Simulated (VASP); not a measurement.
# How long does r²SCAN take for Al31H2O48?

The system is a supercell of composition Al31H2O48 with a charge of +1 per cell. A run at the r²SCAN level (81 atoms, 1×1×1 k mesh) took 11 min in VASP, on one NVIDIA H100 GPU and 1 MPI rank on an AMD EPYC 7R13 (Zen 3).

Cell: 81 atoms, edges of 10.361 Å, angles of 55.3°, 8.65 Å³ per atom. Single points with forces, stress and populations, run with VASP 6.6.1. Settings: a 1×1×1 k mesh; spin-polarised; total moment held. Each run used one NVIDIA H100 GPU and 1 MPI rank on an AMD EPYC 7R13 (Zen 3).

| Method | Basis | Largest force (eV/Å) | Net moment (μB) | Wall time |
| --- | --- | --- | --- | --- |
| PBE | PAW (Al, H, O), 520 eV | 0.082 | 2.00 | 3.0 min |
| r²SCAN | PAW (Al, H, O), 580 eV | 0.462 | 2.00 | 11 min |

No ratio is drawn from the two times, since the runs differ in settings. The time of r²SCAN includes a first step with PBE, which took 2.7 min. A busy host probably lengthened the runs of PBE and r²SCAN.

Each step of the r²SCAN run was launched with `mpirun -np 1 vasp_gam > vasp.out`.

Each time is the wall time of a single run on a host shared with other jobs, which makes it rough. Other jobs may have used the GPU too. The 1×1×1 mesh is coarse, and a denser one would cost more. The results hold for the settings shown, and need not be converged.
